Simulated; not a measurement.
# InGeH3Cl2: results and run times by method

InGeH3Cl2 (SMILES [Cl][In]([Cl])[GeH3]) has 7 atoms, and is taken here as neutral and with spin multiplicity 1. A run at the CCSD(T)/def2-SVP level (109 basis functions) finished in 63 s, on 1 thread of an Arm Neoverse V1. Every run below took under five minutes.

Neighbour distances: In–Ge 2.58 Å, In–Cl 2.33 Å, Ge–H 1.53 Å. Single points, run with an electronic-structure code. Settings: def2-SVP (109 functions); core potential. Each run used 1 thread of an Arm Neoverse V1.

| Method | Energy (hartree) | Correlation energy (hartree) | HOMO–LUMO gap (eV) | Wall time | Notes |
| --- | --- | --- | --- | --- | --- |
| PBE | −3188.19733 | – | 4.37 | 12 s |  |
| SVWN5 | −3182.44387 | – | 4.27 | 8.1 s |  |
| r²SCAN | −3188.91012 | – | 4.85 | 29 s |  |
| HF | −3184.89090 | – | 11.32 | 6.0 s |  |
| B3LYP | −3189.03937 | – | 5.74 | 16 s |  |
| CAM-B3LYP | −3189.01626 | – | 8.29 | 17 s |  |
| PBE0 | −3188.33520 | – | 6.22 | 20 s |  |
| MP2 | −3185.46638 | −0.57549 | – | 7.5 s | 23 frozen orbitals |
| CCSD(T) | −3185.52203 | −0.63114 | – | 63 s | 23 frozen orbitals |

At the same numerical settings on the same kind of machine, r²SCAN took about 2.4 times as long as PBE, and PBE0 about 1.7 times. No ratio to PBE is drawn for MP2 or CCSD(T), because of different settings or possibly different loads on the hosts. MP2 gives 91 % of the correlation energy of CCSD(T).

The CCSD(T) run was launched with `dft run molecule.yaml --threads 1 --pin off --max-ram 2610MiB --events-out events.jsonl --progress --plain --runs-dir runs`.

Times are wall-clock times, each measured once on a shared host, where other jobs can slow it. The program was a development build of December 2026, and later builds may differ in speed. Unless noted, its times include a search for a lower state from other starts. The results hold for the settings shown, and need not be converged.
